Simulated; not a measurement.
# CuBiS2: results and run times by method

The system is a crystal of composition CuBiS2. A run at the HSE06 level (4 atoms, 4×4×4 k mesh) finished in 2.6 min, on 2 threads of an Arm Neoverse N1. Every run below took under five minutes.

Cell: 4 atoms, space group P4/mmm, edges of 3.911, 3.911 and 5.424 Å, angles of 90°, 20.74 Å³ per atom. Single points with forces and stress, run with an electronic-structure code. Settings: no spin polarisation. Each run used 2 threads of an Arm Neoverse N1.

| Method | Basis | k mesh | Gap (eV) | Pressure (GPa) | Wall time | Notes |
| --- | --- | --- | --- | --- | --- | --- |
| PBE | PAW, 420 eV | 6×6×6 | none | 1.4 | 10 s | also bands on a path |
| r²SCAN | PAW, 500 eV | 6×6×6 | none | 0.0 | 17 s | also bands on a path |
| HSE06 | PAW, 420 eV | 4×4×4 | 0.06 | 0.0 | 2.6 min | also bands on a path |
| PBE0 | PAW, 420 eV | 4×4×4 | 0.60 | −0.1 | 1.8 min |  |

No ratio to PBE is drawn for r²SCAN, HSE06 or PBE0, since the runs differ in settings.

The starting cell is the same as above. Relaxation of cell and atoms, run with an electronic-structure code. Further output: fields on a grid. Settings: plane waves to 420 eV with PAW; a 4×4×4 k mesh; no spin polarisation. HSE06 took 3.7 min on 2 threads of an Arm Neoverse N1. Result: relaxed volume 20.75 Å³/atom, gap 0.09 eV.

Starting cell: 4 atoms, space group P4/mmm, edges of 3.933, 3.933 and 5.462 Å, angles of 90°, 21.12 Å³ per atom. Relaxations of cell and atoms, run with an electronic-structure code. Settings: a 6×6×4 k mesh; no spin polarisation. Each run used 2 threads of an Arm Neoverse N1.

| Method | Basis | Relaxed volume (Å³/atom) | Gap (eV) | Wall time |
| --- | --- | --- | --- | --- |
| PBEsol | PAW, 420 eV | 20.07 | none | 20 s |
| r²SCAN | PAW, 500 eV | 20.74 | none | 44 s |

No cost ratio is given, since the runs differ in settings.

The HSE06 (single point) run was launched with `dft run input.yaml --threads 2 --pin off --max-ram 2211MiB --backend cpu --events-out ev --progress --plain --runs-dir out`.

Times are wall-clock times, each measured once on a host shared with other jobs, which makes it rough. The times of the program are those of a development build of December 2026. Gaps are read on the k mesh, which can miss the band edges. The results hold for the settings shown, and need not be converged.
